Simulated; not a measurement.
What PBE and PBE0 cost for In3Sb3H12

In3Sb3H12 has 18 atoms, and is taken here as neutral and with spin multiplicity 1. A run at the PBE0-D4/def2-TZVP level (372 basis functions) finished in 9.0 s, on one NVIDIA H100 GPU and 2 threads of an AMD EPYC 7R13 (Zen 3), building on an earlier run.

Neighbour distances: In–Sb 2.91 Å, Sb–H 1.72 Å, In–H 1.73 to 1.74 Å. Single points, run with an electronic-structure code. Settings: no search from other starts; core potential; started from an earlier run.

Method     Basis                      Energy (hartree)  HOMO–LUMO gap (eV)  Dipole (D)  Wall time  Hardware                                            Notes
PBE-D4     def2-TZVP (372 functions)  −1298.36498       3.92                –           7.5 s      1 × NVIDIA H100 + 2 threads, AMD EPYC 7R13 (Zen 3)
r²SCAN-D4  def2-TZVP (372 functions)  −1298.87797       4.30                0.57        7.0 s      1 × NVIDIA H100 + 2 threads, AMD EPYC 7R13 (Zen 3)  also forces
PBE0-D4    def2-SVP (216 functions)   −1298.36257       5.57                –           14 s       2 threads, AMD EPYC 7R13 (Zen 3)
PBE0-D4    def2-TZVP (372 functions)  −1298.41255       5.51                –           9.0 s      1 × NVIDIA H100 + 2 threads, AMD EPYC 7R13 (Zen 3)

No ratio to PBE-D4/def2-TZVP is drawn for r²SCAN-D4/def2-TZVP, PBE0-D4/def2-SVP or PBE0-D4/def2-TZVP, because of different hardware or settings or a start from an earlier run.

The PBE0-D4/def2-TZVP run was launched with:
    dft run in.yaml --threads 2 --pin off --events-out ev --progress --plain --max-ram 32768MiB --backend cuda --devices 0, --max-vram 18GiB

Each time is the wall time of a single run on a host shared with other jobs, which makes it rough. Other jobs may have used the GPU too. The times of the program are those of a development build of December 2026. The results hold for the settings shown, and need not be converged.
